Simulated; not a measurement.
# What HF and r²SCAN cost for CH5FOSi

CH5FOSi has 9 atoms, and is taken here as neutral and with spin multiplicity 1. A run at the r²SCAN-D4/def2-SVP level (85 basis functions) needed 0.48 s, on 2 threads of an AMD EPYC 9B45 (Zen 5). Every run below took under ten seconds.

Neighbour distances: Si–F 1.68 Å, Si–C 1.91 Å, O–H 0.96 Å, C–H 1.09 Å. No bond of normal length joins CH3FSi and H2O, which come within 2.39 Å. Single points, computed with an electronic-structure code. Each run used 2 threads of an AMD EPYC 9B45 (Zen 5).

| Method | Basis | Energy (hartree) | Wall time | Notes |
| --- | --- | --- | --- | --- |
| r²SCAN-D4 | def2-SVP (85 functions) | −505.30263 | 0.48 s | no search from other starts |
| HF | STO-3G (29 functions) | −497.75669 | 0.08 s |  |

No cost ratio is given, since the runs differ in settings.

The r²SCAN-D4/def2-SVP run was launched with `dft run input.yaml --threads 2 --pin off --max-ram 4350MiB --events-out events.jsonl --progress --plain --runs-dir runs`.

Each time is the wall time of a single run on a host shared with other jobs, which makes it rough. The program was a development build of December 2026, and later builds may differ in speed. Unless noted, its times include a search for a lower state from other starts. Results belong to these settings; their convergence is not shown here.
